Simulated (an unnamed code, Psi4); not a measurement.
The cost of calculations on WNH2S2Cl

WNH2S2Cl (SMILES [NH2][W](=[S])(=[S])[Cl]) has 7 atoms, and is taken here as neutral and with spin multiplicity 1. A run at the CCSD(T)/def2-TZVPP level (241 basis functions) finished in 4.0 min in the unnamed code, on 4 threads of an Arm Neoverse V2.

Neighbour distances: W–Cl 2.26 Å, W–S 2.12 Å, W–N 1.91 Å, N–H 1.01 Å. Single points, run with the unnamed code. Settings: core potential. Each run used 4 threads of an Arm Neoverse V2.

Method     Basis                       Energy (hartree)  Correlation energy (hartree)  HOMO–LUMO gap (eV)  Dipole (D)  Wall time  Notes
BLYP-D4    def2-TZVPP (241 functions)  −1379.91543       –                             2.69                –           2.7 s
revPBE-D4  def2-TZVPP (241 functions)  −1379.77590       –                             2.73                –           2.8 s
B97M-V     def2-TZVPP (241 functions)  −1379.58684       –                             3.14                –           11 s
r²SCAN-D4  def2-TZVPP (241 functions)  −1379.85221       –                             3.01                3.64        7.5 s      also forces
HSE06-D4   def2-TZVPP (241 functions)  −1379.39275       –                             3.73                –           4.7 s
PBE0-D4    def2-TZVPP (241 functions)  −1379.41789       –                             4.49                –           4.2 s
ωB97X-V    def2-TZVPP (241 functions)  −1379.64848       –                             8.60                –           11 s
PBE-QIDH   def2-TZVPP (241 functions)  −1379.05370       –                             –                   –           8.0 s      16 frozen orbitals
MP2        def2-QZVPP (408 functions)  −1378.23339       −1.40351                      –                   –           21 s       16 frozen orbitals
RPA@PBE    def2-TZVPP (241 functions)  −1378.59077       −1.87852                      –                   –           7.0 s      16 frozen orbitals
CCSD(T)    def2-TZVPP (241 functions)  −1378.11976       −1.32851                      –                   –           4.0 min    16 frozen orbitals

At the same numerical settings on the same kind of machine, PBE-QIDH/def2-TZVPP took about 3.0 times as long as BLYP-D4/def2-TZVPP, RPA@PBE/def2-TZVPP about 2.6 times and CCSD(T)/def2-TZVPP about 90 times. No ratio to BLYP-D4/def2-TZVPP is drawn for r²SCAN-D4/def2-TZVPP or MP2/def2-QZVPP, since the runs differ in settings.

Neighbour distances: W–Cl 2.26 Å, W–S 2.12 Å, W–N 1.91 Å, N–H 1.01 Å. Single points, run with Psi4 1.11. Settings: density fitting; core potential. Each one ran with 2 threads of an Intel Xeon 6975P-C (Granite Rapids).

Method     Basis                       Energy (hartree)  Correlation energy (hartree)  HOMO–LUMO gap (eV)  Dipole (D)  Notes
PBE-D4     def2-TZVPP (241 functions)  −1379.38931       –                             2.72                3.54
r²SCAN-D4  def2-TZVPP (241 functions)  −1379.85237       –                             3.01                3.64
B3LYP-D4   def2-TZVPP (241 functions)  −1379.99962       –                             4.10                3.53
MP2        def2-QZVPP (408 functions)  −1378.23301       −1.40328                      –                   –           16 frozen orbitals; density fitting for correlation

No ratio to PBE-D4/def2-TZVPP is drawn for r²SCAN-D4/def2-TZVPP, B3LYP-D4/def2-TZVPP or MP2/def2-QZVPP, since the runs differ in settings.

The CCSD(T)/def2-TZVPP run was launched with:
    dft run in.yaml --threads 4 --pin off --events-out ev --progress --plain --max-ram 10444MiB

Times are wall-clock times, each measured once on a host shared with other jobs, which makes it rough. The unnamed code was a development build of December 2026, and later builds may differ in speed. Unless noted, its times include a search for a lower state from other starts. Results belong to these settings; their convergence is not shown here.
